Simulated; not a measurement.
# How long does CCSD(T) take for PS3?

PS3 has 4 atoms, and is taken here with a charge of +1 and with spin multiplicity 1. A run at the CCSD(T)/def2-TZVPP level (168 basis functions) took 32 s, on 4 threads of an Arm Neoverse V1, building on an earlier run. Every run below took under a minute.

Neighbour distances: S–S 1.97 Å, P–S 1.92 to 2.36 Å. Single points, run with an electronic-structure code. Settings: no search from other starts; started from an earlier run. Each one ran with 4 threads of an Arm Neoverse V1.

| Method | Basis | Energy (hartree) | Correlation energy (hartree) | HOMO–LUMO gap (eV) | Wall time | Notes |
| --- | --- | --- | --- | --- | --- | --- |
| PBE-D4 | def2-TZVP (148 functions) | −1535.01491 | – | – | 1.1 s |  |
| r²SCAN-D4 | def2-TZVP (148 functions) | −1535.54612 | – | – | 3.2 s |  |
| PBE0-D4 | def2-TZVP (148 functions) | −1535.10364 | – | 1.50 | 1.7 s |  |
| CCSD(T) | def2-TZVPP (168 functions) | −1533.76694 | −0.75133 | – | 32 s | 20 frozen orbitals |

No ratio to PBE-D4/def2-TZVP is drawn for r²SCAN-D4/def2-TZVP, PBE0-D4/def2-TZVP or CCSD(T)/def2-TZVPP, because of different settings or a start from an earlier run.

The CCSD(T)/def2-TZVPP run was launched with `dft run in.yaml --threads 4 --pin off --events-out ev --progress --plain --max-ram 3916MiB`.

Each time is the wall time of a single run on a host shared with other jobs, which makes it rough. The program was a development build of December 2026, and later builds may differ in speed. The results hold for the settings shown, and need not be converged.
